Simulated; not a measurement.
# The cost of calculations on Cd4

Cd4 has 4 atoms, and is taken here with a charge of +1 and with spin multiplicity 2. A run at the PBE0/def2-TZVP level (160 basis functions) finished in 7.5 s, on 4 threads of an Arm Neoverse V1, building on an earlier run. Every run below took under a minute.

Neighbour distances: Cd–Cd 3.50 Å. Single points, computed with an electronic-structure code. Settings: def2-TZVP (160 functions); unrestricted; no search from other starts; core potential; started from an earlier run. Hardware for each run: 4 threads of an Arm Neoverse V1.

| Method | Energy (hartree) | Wall time |
| --- | --- | --- |
| PBE | −670.89996 | 4.1 s |
| r²SCAN | −671.09140 | 12 s |
| PBE0 | −670.84357 | 7.5 s |

No ratio to PBE is drawn for r²SCAN or PBE0, because of a start from an earlier run.

The PBE0 run was launched with `dft run in.yaml --threads 4 --pin off --events-out ev --progress --plain --max-ram 3916MiB`.

Each time is the wall time of a single run on a shared host, where other jobs can slow it. The times of the program are those of a development build of December 2026. The results hold for the settings shown, and need not be converged.
